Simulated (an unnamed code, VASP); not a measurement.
# What PBE and HSE06 cost for MgBe3S4

The system is a crystal of composition MgBe3S4. A run at the HSE06 level (8 atoms, 4×4×4 k mesh) took 27 s in the unnamed code, on one NVIDIA H100 GPU and 2 threads of an AMD EPYC 7R13 (Zen 3).

Cell: 8 atoms, space group P-43m, edges of 5.079 Å, angles of 90°, 16.38 Å³ per atom. Single points with forces and stress, run with the unnamed code. Settings: no spin polarisation.

| Method | Basis | k mesh | Gap (eV) | Pressure (GPa) | Largest force (eV/Å) | Wall time | Hardware | Notes |
| --- | --- | --- | --- | --- | --- | --- | --- | --- |
| PBE | PAW, 420 eV | 6×6×6 | 3.23 | 0.7 | 0.104 | 6.9 s | 2 threads, AMD EPYC 7R13 (Zen 3) | also bands on a path and fields on a grid |
| r²SCAN | PAW, 500 eV | 4×4×4 | 3.68 | 0.0 | 0.000 | 4.4 s | 2 threads, Arm Neoverse V2 |  |
| HSE06 | PAW, 420 eV | 4×4×4 | 4.20 | −0.6 | 0.056 | 27 s | 1 × NVIDIA H100 + 2 threads, AMD EPYC 7R13 (Zen 3) | also bands on a path and fields on a grid |
| PBE0 | PAW, 420 eV | 4×4×4 | 4.91 | −0.6 | 0.050 | 27 s | 1 × NVIDIA H100 + 2 threads, AMD EPYC 7R13 (Zen 3) | also bands on a path |

No ratio to PBE is drawn for r²SCAN, HSE06 or PBE0, since the runs differ in hardware and settings.

Starting cell: 8 atoms, space group P-43m, edges of 5.092 Å, angles of 90°, 16.51 Å³ per atom. Relaxation of cell and atoms, computed with VASP 6.6.1. Settings: plane waves to 660 eV with PAW (Be, Mg, S); a 4×4×4 k mesh; no spin polarisation; r²SCAN. Result: relaxed volume 16.39 Å³/atom, gap 3.70 eV.

r²SCAN includes a first relaxation with PBE.

Each step of the r²SCAN (VASP) run was launched with `mpirun -np 1 vasp_std > vasp.out`.

Each time is the wall time of a single run on a shared host, where other jobs can slow it. Other jobs may have used the GPU too. The times of the unnamed code are those of a development build of December 2026. Gaps are read on the k mesh, which can miss the band edges. Results belong to these settings; their convergence is not shown here.
